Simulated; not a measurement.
What HF and r²SCAN cost for LiMgBH

LiMgBH (SMILES [LiH-][B+][Mg]) has 4 atoms, and is taken here as neutral and with spin multiplicity 2. A run at the r²SCAN-D4/def2-SVP level (46 basis functions) needed 4.8 s, on 1 thread of an Intel Xeon at 2.5 GHz (Skylake/Cascade Lake). Every run below took under ten seconds.

Neighbour distances: Mg–B 2.07 Å, Li–B 2.02 Å, Li–H 1.64 Å. Single points, computed with an electronic-structure code. Settings: unrestricted. Each run used 1 thread of an Intel Xeon at 2.5 GHz (Skylake/Cascade Lake).

Method     Basis                    Energy (hartree)  Wall time  Notes
r²SCAN-D4  def2-SVP (46 functions)  −232.71525        4.8 s      no search from other starts
HF         STO-3G (20 functions)    −229.17957        1.0 s

No cost ratio is given, since the runs differ in settings. ⟨S²⟩ of the unrestricted determinant reaches 1.37, against 0.75 for a pure spin state.

The r²SCAN-D4/def2-SVP run was launched with:
    dft run input.yaml --threads 1 --pin off --max-ram 2610MiB --events-out events.jsonl --progress --plain --runs-dir runs

Each time is the wall time of a single run on a host shared with other jobs, which makes it rough. The program was a development build of December 2026, and later builds may differ in speed. Unless noted, its times include a search for a lower state from other starts. The results hold for the settings shown, and need not be converged.
